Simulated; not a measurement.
# SiPH3F at 2 levels of theory: results, times and hardware

SiPH3F (SMILES FP[SiH2-]) has 6 atoms, and is taken here with a charge of −1 and with spin multiplicity 1. A run at the r²SCAN-D4/def2-SVPD level (95 basis functions) needed 1.1 s, on 1 thread of an Intel Xeon 6975P-C (Granite Rapids). Every run below took under ten seconds.

Neighbour distances: Si–P 2.22 Å, P–F 1.68 Å, P–H 1.40 Å, Si–H 1.50 Å. Single points, run with an electronic-structure code. Each one ran with 1 thread of an Intel Xeon 6975P-C (Granite Rapids).

| Method | Basis | Energy (hartree) | HOMO–LUMO gap (eV) | Wall time | Notes |
| --- | --- | --- | --- | --- | --- |
| r²SCAN-D4 | def2-SVPD (95 functions) | −732.15461 | 2.96 | 1.1 s | no search from other starts |
| HF | STO-3G (26 functions) | −722.09357 | – | 0.10 s |  |

No cost ratio is given, since the runs differ in settings. The highest filled level lies above zero in at least one run, where the extra charge is then held only by the finite basis.

The r²SCAN-D4/def2-SVPD run was launched with `dft run input.yaml --threads 1 --pin off --max-ram 2610MiB --events-out events.jsonl --progress --plain --runs-dir runs`.

Times are wall-clock times, each measured once on a host shared with other jobs, which makes it rough. The program was a development build of December 2026, and later builds may differ in speed. Unless noted, its times include a search for a lower state from other starts. The results hold for the settings shown, and need not be converged.
